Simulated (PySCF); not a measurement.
C5H6N2S at 3 levels of theory: results, times and hardware

C5H6N2S (SMILES c1nsc(C2CC2)n1) has 14 atoms, and is taken here as neutral and with spin multiplicity 1. An NMR calculation at the PBE0/pcSseg-1 level (173 basis functions) needed 24 s in PySCF, on 1 thread of an Arm Neoverse V2. Every run below took under five minutes.

Neighbour distances include: N–S 1.63 Å, C–S 1.76 Å, C–N 1.30 to 1.34 Å, C–C 1.45 to 1.51 Å. NMR calculations, run with PySCF 2.14.0 (with in-house routines). Settings: density fitting. Each run used 1 thread of an Arm Neoverse V2.

Method  Basis                         Mean C shielding (ppm)  Mean H shielding (ppm)  HOMO–LUMO gap (eV)  Wall time  Notes
PW91    ANO-RCC-VDZP (146 functions)  103.3                   29.08                   4.32                60 s
revPBE  pcSseg-1 (173 functions)      98.3                    29.17                   4.37                32 s       also fields on a grid
PBE0    pcSseg-1 (173 functions)      100.6                   29.13                   6.32                24 s       also field gradients and fields on a grid

No ratio to PW91/ANO-RCC-VDZP is drawn for PBE0/pcSseg-1, since the runs differ in settings.

Times are wall-clock times, each measured once on a host shared with other jobs, which makes it rough. The results hold for the settings shown, and need not be converged.
